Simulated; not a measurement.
LiRh2 at 2 levels of theory: results, times and hardware

The system is a crystal of composition LiRh2. A relaxation of cell and atoms at the r²SCAN level (6 atoms, 4×4×4 k mesh) took 21 s, on 1 thread of an Intel Xeon Platinum 8488C (Sapphire Rapids). Every run below took under a minute.

Starting cell: 6 atoms, space group Fd-3m, edges of 4.759 Å, angles of 60°, 12.70 Å³ per atom. Relaxation of cell and atoms, computed with an electronic-structure code. Settings: plane waves to 500 eV with PAW; a 4×4×4 k mesh; no spin polarisation. r²SCAN took 21 s on 1 thread of an Intel Xeon Platinum 8488C (Sapphire Rapids). Result: relaxed volume 15.31 Å³/atom, no gap.

Starting cell: 6 atoms, space group Fd-3m, edges of 5.192 Å, angles of 60°, 16.49 Å³ per atom. Relaxation of cell and atoms, computed with an electronic-structure code. Further output: fields on a grid. Settings: plane waves to 420 eV with PAW; a 4×4×4 k mesh; no spin polarisation. LDA took 13 s on 1 thread of an Intel Xeon Platinum 8488C (Sapphire Rapids). Result: relaxed volume 14.72 Å³/atom, no gap.

The r²SCAN run was launched with:
    dft run input.yaml --threads 1 --pin off --max-ram 2560MiB --backend cpu --events-out ev --progress --plain --runs-dir out

Times are wall-clock times, each measured once on a shared host, where other jobs can slow it. The times of the program are those of a development build of December 2026. The results hold for the settings shown, and need not be converged.
